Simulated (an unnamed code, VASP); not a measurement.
# Mg33S32 at 2 levels of theory: results, times and hardware

The system is a supercell of composition Mg33S32 with a charge of +2 per cell. A run at the HSE06 level (65 atoms, 1×1×1 shifted k mesh) needed 16 s in the unnamed code, on one NVIDIA GB200 GPU and 8 threads of an Arm Neoverse V2.

Cell: 65 atoms, edges of 11.303 Å, angles of 90°, 22.22 Å³ per atom. Single point with forces, populations and analysis of states, run with the unnamed code. Settings: plane waves to 420 eV with PAW; a 1×1×1 shifted k mesh; no spin polarisation; symmetry off. HSE06 took 16 s on one NVIDIA GB200 GPU and 8 threads of an Arm Neoverse V2. Result: gap 4.95 eV, largest force 0.096 eV/Å.

Another structure of this composition: 65 atoms, edges of 10.364 Å, angles of 90°, 17.13 Å³ per atom. Single point with forces and stress, computed with VASP 6.6.1. Settings: plane waves to 520 eV with PAW (Mg, S); a 1×1×1 shifted k mesh; no spin polarisation; symmetry off; PBEsol with 1 MPI rank on a virtual AMD Turin. Result: largest force 0.028 eV/Å.

A busy host probably lengthened the run of PBEsol.

The HSE06 run was launched with `dft run in.yaml --threads 8 --pin off --max-ram 118750MiB --runs-dir r --events-out ev --progress --plain --backend cuda --devices 0, --max-vram 170GiB`.

Times are wall-clock times, each measured once on a shared host, where other jobs can slow it. Other jobs may have used the GPU too. The times of the unnamed code are those of a development build of December 2026. Gaps lie between the cell's highest filled and lowest empty level on the k mesh. Results belong to these settings; their convergence is not shown here.
